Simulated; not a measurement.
# The cost of calculations on C4H8OSe

C4H8OSe (SMILES C[Se]CC(C)=O) has 14 atoms, and is taken here as neutral and with spin multiplicity 1. A run at the CCSD(T)/def2-SVP level (142 basis functions) finished in 31 s, on 4 threads of an Arm Neoverse V1. Every run below took under a minute.

Neighbour distances: C–Se 1.95 to 1.97 Å, C–O 1.22 Å, C–C 1.51 Å, C–H 1.10 Å. Single points, computed with an electronic-structure code. Each run used 4 threads of an Arm Neoverse V1.
- MP2 (def2-TZVPP, 315 functions; 14 frozen orbitals): 8.1 s; energy −2632.11068 hartree, correlation energy −1.18702 hartree
- CCSD(T) (def2-SVP, 142 functions; 14 frozen orbitals): 31 s; energy −2631.41932 hartree, correlation energy −1.06014 hartree

No cost ratio is given, since the runs differ in settings.

Another geometry was used too. Neighbour distances: C–Se 1.95 to 1.97 Å, C–O 1.20 Å, C–C 1.51 Å, C–H 1.09 Å. Single point, computed with an electronic-structure code. Settings: def2-SVP (142 functions); no search from other starts. r²SCAN-D4 took 1.9 s on 4 threads of an Arm Neoverse V1. Result: energy −2633.40327 hartree.

The CCSD(T)/def2-SVP run was launched with `dft run input.yaml --threads 4 --pin off --max-ram 7830MiB --events-out events.jsonl --progress --plain --runs-dir runs`.

Times are wall-clock times, each measured once on a host shared with other jobs, which makes it rough. The program was a development build of December 2026, and later builds may differ in speed. Unless noted, its times include a search for a lower state from other starts. Results belong to these settings; their convergence is not shown here.
